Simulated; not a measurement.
# The cost of calculations on C3H6B2N2

C3H6B2N2 (SMILES Bc1cn[nH]c1B) has 13 atoms, and is taken here as neutral and with spin multiplicity 1. A run at the CCSD(T)/def2-SVP level (128 basis functions) finished in 58 s, on 2 threads of an AMD EPYC (Zen 3). Every run below took under a minute.

Neighbour distances include: N–N 1.33 Å, C–N 1.33 to 1.37 Å, C–C 1.42 Å, B–C 1.53 Å. Single points, computed with an electronic-structure code. Hardware for each run: 2 threads of an AMD EPYC (Zen 3).

| Method | Basis | Energy (hartree) | Correlation energy (hartree) | Wall time | Notes |
| --- | --- | --- | --- | --- | --- |
| MP2 | def2-TZVPP (301 functions) | −276.49132 | −1.07383 | 30 s | 7 frozen orbitals |
| CCSD(T) | def2-SVP (128 functions) | −276.07473 | −0.96404 | 58 s | 7 frozen orbitals |

No cost ratio is given, since the runs differ in settings.

Another geometry was used too. Neighbour distances include: N–N 1.32 Å, C–N 1.32 to 1.36 Å, C–C 1.41 to 1.42 Å, B–C 1.53 Å. Single point, run with an electronic-structure code. Settings: def2-SVP (128 functions); no search from other starts. r²SCAN-D4 took 5.7 s on 2 threads of an AMD EPYC (Zen 3). Result: energy −276.71360 hartree, HOMO–LUMO gap 3.97 eV.

The CCSD(T)/def2-SVP run was launched with `dft run input.yaml --threads 2 --pin off --max-ram 5220MiB --events-out events.jsonl --progress --plain --runs-dir runs`.

Each time is the wall time of a single run on a host shared with other jobs, which makes it rough. The program was a development build of December 2026, and later builds may differ in speed. Unless noted, its times include a search for a lower state from other starts. The results hold for the settings shown, and need not be converged.
